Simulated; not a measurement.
# Timings for SiO2: PBEsol, HSE06 and more

The system is a periodic cell of composition SiO2. A run at the HSE06 level (48 atoms, 1×1×1 shifted k mesh) finished in 45 s, on one NVIDIA H100 GPU and 2 threads of an AMD EPYC 7R13 (Zen 3). Every run below took under a minute.

Cell: 48 atoms, space group P4_2/mnm, edges of 8.389, 8.389 and 5.357 Å, angles of 90°, 7.85 Å³ per atom. Single points with forces, populations and analysis of states, run with an electronic-structure code. Settings: a 1×1×1 shifted k mesh; no spin polarisation; symmetry off. Each run used one NVIDIA H100 GPU and 2 threads of an AMD EPYC 7R13 (Zen 3).
- PBEsol (plane waves to 420 eV with PAW; also stress): 12 s; gap 6.78 eV, largest force 0.005 eV/Å
- r²SCAN (plane waves to 500 eV with PAW): 15 s; gap 7.81 eV, largest force 0.058 eV/Å
- HSE06 (plane waves to 420 eV with PAW): 45 s; gap 9.03 eV, largest force 0.119 eV/Å

No ratio to PBEsol is drawn for r²SCAN or HSE06, since the runs differ in settings. From PBEsol to HSE06 the gap goes from 6.78 to 9.03 eV.

The HSE06 run was launched with `dft run in.yaml --threads 2 --pin off --max-ram 30400MiB --runs-dir r --events-out ev --progress --plain --backend cuda --devices 0, --max-vram 18GiB`.

Each time is the wall time of a single run on a host shared with other jobs, which makes it rough. Other jobs may have used the GPU too. The times of the program are those of a development build of December 2026. Gaps are read on the k mesh, which can miss the band edges. The 1×1×1 mesh is coarse, and a denser one would cost more. Results belong to these settings; their convergence is not shown here.
